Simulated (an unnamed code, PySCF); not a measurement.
# How long does CCSD(T) take for C4H9B2F?

C4H9B2F (SMILES C=C(C)BCBF) has 16 atoms, and is taken here as neutral and with spin multiplicity 1. A run at the CCSD(T)/def2-SVP level (143 basis functions) needed 27 s in the unnamed code, on 4 threads of an Arm Neoverse V1.

Neighbour distances include: B–F 1.32 Å, C–C 1.34 to 1.50 Å, B–C 1.55 to 1.58 Å, C–H 1.08 to 1.09 Å. NMR calculations, run with PySCF 2.14.0 (with in-house routines). Settings: pcSseg-1 (164 functions); density fitting. Each one ran with 1 thread of an Intel Xeon Platinum 8488C (Sapphire Rapids).

| Method | Mean C shielding (ppm) | Mean H shielding (ppm) | HOMO–LUMO gap (eV) | Notes |
| --- | --- | --- | --- | --- |
| BLYP | 80.8 | 27.65 | 3.88 |  |
| PBE0 | 90.6 | 27.52 | 5.87 | also field gradients |

Another geometry was used too. Neighbour distances include: B–F 1.33 Å, C–C 1.35 to 1.51 Å, B–C 1.56 to 1.57 Å, C–H 1.09 to 1.11 Å. Single points, computed with the unnamed code. Each one ran with 4 threads of an Arm Neoverse V1.

| Method | Basis | Energy (hartree) | Correlation energy (hartree) | Wall time | Notes |
| --- | --- | --- | --- | --- | --- |
| MP2 | def2-TZVPP (343 functions) | −306.79731 | −1.11389 | 8.4 s | 7 frozen orbitals |
| CCSD(T) | def2-SVP (143 functions) | −306.33296 | −0.99780 | 27 s | 7 frozen orbitals |

No ratio is drawn from the two times, since the runs differ in settings.

Neighbour distances include: B–F 1.32 Å, C–C 1.34 to 1.50 Å, B–C 1.55 to 1.58 Å, C–H 1.08 to 1.09 Å. Single point, run with the unnamed code. Settings: def2-SVP (143 functions); no search from other starts. r²SCAN-D4 took 1.8 s on 4 threads of an Arm Neoverse V1. Result: energy −307.00911 hartree.

The CCSD(T)/def2-SVP run was launched with `dft run input.yaml --threads 4 --pin off --max-ram 7830MiB --events-out events.jsonl --progress --plain --runs-dir runs`.

Times are wall-clock times, each measured once on a host shared with other jobs, which makes it rough. The times of the unnamed code are those of a development build of December 2026. Unless noted, its times include a search for a lower state from other starts. The results hold for the settings shown, and need not be converged.
